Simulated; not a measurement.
Timings for Ba2NCl: PBEsol and r²SCAN

The system is a crystal of composition Ba2NCl. A relaxation of cell and atoms at the r²SCAN+rVV10 level (8 atoms, 4×4×4 k mesh) finished in 2.4 min, on 2 threads of an AMD EPYC 7R13 (Zen 3). Every run below took under five minutes.

Starting cell: 8 atoms, space group Cmcm, edges of 5.239, 5.239 and 7.900 Å, angles of 90°, 90° and 92.6°, 27.08 Å³ per atom. Relaxation of cell and atoms, computed with an electronic-structure code. Settings: plane waves to 500 eV with PAW; a 4×4×4 k mesh; no spin polarisation. r²SCAN+rVV10 took 2.4 min on 2 threads of an AMD EPYC 7R13 (Zen 3). Result: relaxed volume 27.43 Å³/atom, no gap.

Starting cell: 8 atoms, space group Cmcm, edges of 6.277, 6.277 and 5.880 Å, angles of 90°, 90° and 77.5°, 28.27 Å³ per atom. Relaxation of cell and atoms, computed with an electronic-structure code. Settings: plane waves to 420 eV with PAW; a 4×4×4 k mesh; no spin polarisation. PBEsol took 89 s on 2 threads of an AMD EPYC 7R13 (Zen 3). Result: relaxed volume 32.64 Å³/atom, gap 0.86 eV.

The r²SCAN+rVV10 run was launched with:
    dft run input.yaml --threads 2 --pin off --max-ram 20275MiB --backend cpu --events-out ev --progress --plain --runs-dir out

Each time is the wall time of a single run on a shared host, where other jobs can slow it. The program was a development build of December 2026, and later builds may differ in speed. Gaps are read on the k mesh, which can miss the band edges. The results hold for the settings shown, and need not be converged.
